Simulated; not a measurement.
# The cost of calculations on Ga4H6

Ga4H6 has 10 atoms, and is taken here with a charge of +1 and with spin multiplicity 2. A run at the RPA@PBE/def2-TZVP level (228 basis functions) took 11 s, on 4 threads of an Arm Neoverse V2, building on an earlier run. Every run below took under a minute.

Neighbour distances: Ga–Ga 2.48 to 2.98 Å, Ga–H 1.55 to 1.80 Å. Single points, computed with an electronic-structure code. Settings: unrestricted; no search from other starts. Hardware for each run: 4 threads of an Arm Neoverse V2.

| Method | Basis | Energy (hartree) | Correlation energy (hartree) | Wall time | Notes |
| --- | --- | --- | --- | --- | --- |
| BLYP-D4 | def2-TZVP (228 functions) | −7703.03157 | – | 7.0 s | started from an earlier run |
| PBE-D4 | def2-TZVP (228 functions) | −7701.56860 | – | 7.0 s | started from an earlier run; also forces |
| r²SCAN-D4 | def2-TZVP (228 functions) | −7702.68701 | – | 18 s | started from an earlier run |
| HF | STO-3G (78 functions) | −7607.00878 | – | 14 s |  |
| HSE06-D4 | def2-TZVP (228 functions) | −7701.71924 | – | 12 s | started from an earlier run |
| LC-ωPBE | def2-TZVP (228 functions) | −7701.70552 | – | 10 s | started from an earlier run |
| PBE0-D4 | def2-TZVP (228 functions) | −7701.72187 | – | 13 s | started from an earlier run |
| MP2 | def2-TZVP (228 functions) | −7697.08131 | −0.87103 | 13 s | 36 frozen orbitals; started from an earlier run |
| RPA@PBE | def2-TZVP (228 functions) | −7697.50058 | −1.41695 | 11 s | 36 frozen orbitals; started from an earlier run |

No ratio to PBE-D4/def2-TZVP is drawn for the higher levels, since the runs differ in settings. ⟨S²⟩ of the unrestricted determinant reaches 2.78, against 0.75 for a pure spin state.

The RPA@PBE/def2-TZVP run was launched with `dft run in.yaml --threads 4 --pin off --events-out ev --progress --plain --max-ram 4787MiB`.

Times are wall-clock times, each measured once on a host shared with other jobs, which makes it rough. The program was a development build of December 2026, and later builds may differ in speed. Results belong to these settings; their convergence is not shown here.
